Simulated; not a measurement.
# What PBE and RPA@PBE cost for C15H21CrO9

C15H21CrO9 has 46 atoms, and is taken here as neutral and with spin multiplicity 2. A run at the RPA@PBE/def2-SVP level (472 basis functions) finished in 30 s, on one NVIDIA H100 GPU and 2 threads of an AMD EPYC 7R13 (Zen 3), building on an earlier run. Every run below took under a minute.

Neighbour distances: Cr–O 1.91 to 1.98 Å, C–O 1.27 to 1.43 Å, C–C 1.40 to 1.51 Å, C–H 1.10 to 1.11 Å. Single points, computed with an electronic-structure code. Settings: unrestricted; no search from other starts. Each one ran with one NVIDIA H100 GPU and 2 threads of an AMD EPYC 7R13 (Zen 3).

| Method | Basis | Energy (hartree) | Correlation energy (hartree) | Wall time | Notes |
| --- | --- | --- | --- | --- | --- |
| PBE-D4 | def2-TZVP (915 functions) | −2304.81467 | – | 31 s | density fitting; started from an earlier run |
| revPBE-D4 | def2-TZVP (915 functions) | −2306.10926 | – | 27 s | density fitting; started from an earlier run |
| B97M-V | def2-TZVP (915 functions) | −2306.01958 | – | 54 s | density fitting; started from an earlier run |
| r²SCAN-D4 | def2-TZVP (915 functions) | −2305.78575 | – | 40 s | density fitting; started from an earlier run |
| HF | STO-3G (159 functions) | −2270.60670 | – | 13 s |  |
| PBE0-D4 | def2-TZVP (915 functions) | −2304.83855 | – | 35 s | density fitting; started from an earlier run |
| r²SCAN0-D4 | def2-TZVP (915 functions) | −2305.55549 | – | 47 s | density fitting; started from an earlier run |
| MP2 | def2-SVP (472 functions) | −2300.30350 | −3.89971 | 34 s | 29 frozen orbitals; started from an earlier run |
| RPA@PBE | def2-SVP (472 functions) | −2302.22927 | −6.21270 | 30 s | 29 frozen orbitals; started from an earlier run |

No ratio to PBE-D4/def2-TZVP is drawn for the higher levels, because of different settings or a start from an earlier run. ⟨S²⟩ of the unrestricted determinant reaches 1.76, against 0.75 for a pure spin state.

The RPA@PBE/def2-SVP run was launched with `dft run in.yaml --threads 2 --pin off --events-out ev --progress --plain --max-ram 32768MiB --backend cuda --devices 0, --max-vram 18GiB`.

Times are wall-clock times, each measured once on a shared host, where other jobs can slow it. Other jobs may have used the GPU too. The times of the program are those of a development build of December 2026. Results belong to these settings; their convergence is not shown here.
